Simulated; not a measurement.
# What PBE and HSE06 cost for B64SbN63

The system is a supercell of composition B64SbN63. A run at the HSE06 level (128 atoms, 1×1×1 shifted k mesh) took 21 s, on one NVIDIA H100 GPU and 4 threads of an AMD EPYC 7R13 (Zen 3), building on an earlier run.

Cell: 128 atoms, edges of 9.953, 9.953 and 12.991 Å, angles of 90°, 90° and 120°, 8.71 Å³ per atom. Single points with forces, computed with an electronic-structure code. Settings: no spin polarisation. Each one ran with one NVIDIA H100 GPU and 4 threads of an AMD EPYC 7R13 (Zen 3).

| Method | Basis | k mesh | Gap (eV) | Largest force (eV/Å) | Wall time | Notes |
| --- | --- | --- | --- | --- | --- | --- |
| PBE | PAW (an earlier set), 420 eV | 2×2×2 shifted | 2.84 | 0.084 | 12 s | started from an earlier run; also populations and analysis of states |
| r²SCAN | PAW (an earlier set), 500 eV | 1×1×1 shifted | 3.38 | 0.343 | 3.5 s |  |
| HSE06 | PAW (an earlier set), 420 eV | 1×1×1 shifted | 4.07 | 0.486 | 21 s | started from an earlier run; also populations and analysis of states |

No ratio to PBE is drawn for r²SCAN or HSE06, since the runs differ in settings.

Times are wall-clock times, each measured once on a host shared with other jobs, which makes it rough. Other jobs may have used the GPU too. The times of the program are those of a development build of December 2026. Gaps lie between the cell's highest filled and lowest empty level on the k mesh. The 1×1×1 mesh is coarse, and a denser one would cost more. The results hold for the settings shown, and need not be converged.
